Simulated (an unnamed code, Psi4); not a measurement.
# CrH2O4: results and run times by method

CrH2O4 (SMILES [O]=[Cr](=[O])([OH])[OH]) has 7 atoms, and is taken here as neutral and with spin multiplicity 1.

Neighbour distances: Cr–O 1.55 to 1.74 Å, O–H 0.96 Å. Single points, run with the unnamed code. Each one ran with 4 threads of an Arm Neoverse V2.

| Method | Basis | Energy (hartree) | Correlation energy (hartree) | HOMO–LUMO gap (eV) | Dipole (D) | Wall time | Notes |
| --- | --- | --- | --- | --- | --- | --- | --- |
| LDA | def2-TZVPP (216 functions) | −1342.50223 | – | 3.39 | – | 0.90 s |  |
| BLYP-D4 | def2-TZVPP (216 functions) | −1346.88628 | – | 3.39 | – | 1.6 s |  |
| B97M-V | def2-TZVPP (216 functions) | −1346.46464 | – | 3.80 | – | 6.5 s |  |
| r²SCAN-D4 | def2-TZVPP (216 functions) | −1346.67006 | – | 3.71 | 2.00 | 3.6 s | also forces |
| HSE06-D4 | def2-TZVPP (216 functions) | −1346.21658 | – | 5.03 | – | 2.4 s |  |
| PBE0-D4 | def2-TZVPP (216 functions) | −1346.23656 | – | 5.83 | – | 2.0 s |  |
| r²SCAN0-D4 | def2-TZVPP (216 functions) | −1346.49512 | – | 6.05 | – | 3.8 s |  |
| B2PLYP | def2-TZVPP (216 functions) | −1346.50312 | – | – | – | 6.5 s | 9 frozen orbitals |
| MP2 | def2-QZVPP (381 functions) | −1345.88142 | −2.02405 | – | – | 63 s | 9 frozen orbitals |
| RPA@PBE | def2-TZVPP (216 functions) | −1346.18937 | −2.48411 | – | – | 4.4 s | 9 frozen orbitals |

On like hardware and at like settings, PBE0-D4/def2-TZVPP took about 1.3 times as long as BLYP-D4/def2-TZVPP, B2PLYP/def2-TZVPP about 4.1 times and RPA@PBE/def2-TZVPP about 2.7 times. No ratio to BLYP-D4/def2-TZVPP is drawn for r²SCAN-D4/def2-TZVPP or MP2/def2-QZVPP, since the runs differ in settings.

Neighbour distances: Cr–O 1.55 to 1.74 Å, O–H 0.96 Å. Single points, run with Psi4 1.11. Settings: density fitting. Each one ran with 2 threads of an Intel Xeon Platinum 8259CL (Cascade Lake).

| Method | Basis | Energy (hartree) | Correlation energy (hartree) | HOMO–LUMO gap (eV) | Dipole (D) | Notes |
| --- | --- | --- | --- | --- | --- | --- |
| PBE-D4 | def2-TZVPP (216 functions) | −1346.33378 | – | 3.43 | 2.10 |  |
| r²SCAN-D4 | def2-TZVPP (216 functions) | −1346.66966 | – | 3.71 | 2.13 |  |
| ωB97M-V | def2-TZVPP (216 functions) | −1346.59772 | – | 10.42 | 1.93 |  |
| MP2 | def2-QZVPP (381 functions) | −1345.88119 | −2.02416 | – | – | 9 frozen orbitals; density fitting for correlation |
| CCSD(T) | def2-TZVPP (216 functions) | −1345.61483 | −1.79329 | – | – | 9 frozen orbitals; density fitting for correlation |

No ratio to PBE-D4/def2-TZVPP is drawn for the higher levels, since the runs differ in settings.

The CCSD(T)/def2-TZVPP run was launched with `psi4 -i job.dat -o job.out -n 2`.

Each time is the wall time of a single run on a host shared with other jobs, which makes it rough. The unnamed code was a development build of December 2026, and later builds may differ in speed. Unless noted, its times include a search for a lower state from other starts. The results hold for the settings shown, and need not be converged.
